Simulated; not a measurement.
# How long does CCSD(T) take for GeSiH8?

GeSiH8 (SMILES [GeH4].[SiH4]) has 10 atoms, and is taken here as neutral and with spin multiplicity 1. A run at the CCSD(T)/def2-TZVPPD level (238 basis functions) needed 21 s, on 4 threads of an AMD EPYC 9R45 (Zen 5). Every run below took under a minute.

Neighbour distances: Ge–H 1.53 to 1.54 Å, Si–H 1.48 to 1.49 Å. No bond of normal length joins SiH4 and GeH4, which come within 3.05 Å. Single points, run with an electronic-structure code. Each run used 4 threads of an AMD EPYC 9R45 (Zen 5).

| Method | Basis | Energy (hartree) | Correlation energy (hartree) | Wall time | Notes |
| --- | --- | --- | --- | --- | --- |
| BLYP-D4 | def2-TZVPPD (238 functions) | −2371.31642 | – | 0.70 s |  |
| PBE-D4 | def2-TZVPPD (238 functions) | −2370.78578 | – | 0.60 s |  |
| B97M-V | def2-TZVPPD (238 functions) | −2370.81661 | – | 2.0 s |  |
| r²SCAN-D4 | def2-TZVPPD (238 functions) | −2371.23135 | – | 0.95 s |  |
| HF | STO-3G (35 functions) | −2341.98169 | – | 0.10 s |  |
| B3LYP-D4 | def2-TZVPPD (238 functions) | −2371.36713 | – | 0.85 s |  |
| HSE06-D4 | def2-TZVPPD (238 functions) | −2370.87277 | – | 0.85 s |  |
| ωB97M-V | def2-TZVPPD (238 functions) | −2371.10003 | – | 2.4 s |  |
| B2PLYP | def2-TZVPPD (238 functions) | −2370.77325 | – | 1.5 s | 14 frozen orbitals |
| MP2 | def2-QZVPPD (435 functions) | −2369.68832 | −0.70000 | 4.5 s | 14 frozen orbitals |
| CCSD(T) | def2-TZVPPD (238 functions) | −2369.42728 | −0.49045 | 21 s | 14 frozen orbitals |

On like hardware and at like settings, ωB97M-V/def2-TZVPPD took about 1.2 times as long as B97M-V/def2-TZVPPD, B2PLYP/def2-TZVPPD about 0.75 times and CCSD(T)/def2-TZVPPD about 10 times. A ratio under one can come from fewer iterations or a quieter host. No ratio to B97M-V/def2-TZVPPD is drawn for B3LYP-D4/def2-TZVPPD, HSE06-D4/def2-TZVPPD or MP2/def2-QZVPPD, because of different settings or a very short run.

The CCSD(T)/def2-TZVPPD run was launched with `dft run in.yaml --threads 4 --pin off --events-out ev --progress --plain --max-ram 9574MiB`.

Each time is the wall time of a single run on a host shared with other jobs, which makes it rough. The times of the program are those of a development build of December 2026. Unless noted, its times include a search for a lower state from other starts. The results hold for the settings shown, and need not be converged.
